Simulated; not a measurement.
# What PBE and r²SCAN cost for Al5P5

The system is an interface cell of composition Al5P5. A relaxation of the atoms and part of the cell at the r²SCAN level (10 atoms, 9×9×2 k mesh) needed 32 s, on 4 threads of an AMD EPYC 7R43 (Zen 3). Every run below took under a minute.

Starting cell: 10 atoms, edges of 3.874, 3.874 and 15.815 Å, angles of 90°, 90° and 120°. Relaxation of the atoms and part of the cell, run with an electronic-structure code. Further output: fields on a grid. Settings: plane waves to 500 eV with PAW (an earlier set); a 9×9×2 k mesh; no spin polarisation. r²SCAN took 32 s on 4 threads of an AMD EPYC 7R43 (Zen 3). Result: gap 2.15 eV.

Another structure of this composition, at the start: 10 atoms, edges of 3.894, 3.894 and 15.897 Å, angles of 90°, 90° and 120°. Relaxation of the atoms and part of the cell, computed with an electronic-structure code. Further output: fields on a grid. Settings: plane waves to 600 eV with PAW (an earlier set); a 9×9×2 k mesh; no spin polarisation. PBE took 29 s on 4 threads of an Intel Xeon Platinum 8259CL (Cascade Lake). Result: gap 1.84 eV.

The r²SCAN run was launched with `dft run input.yaml --threads 4 --pin off --max-ram 10240MiB --backend cpu --events-out ev --progress --plain --runs-dir out`.

Times are wall-clock times, each measured once on a host shared with other jobs, which makes it rough. The times of the program are those of a development build of December 2026. Gaps lie between the cell's highest filled and lowest empty level on the k mesh. Results belong to these settings; their convergence is not shown here.
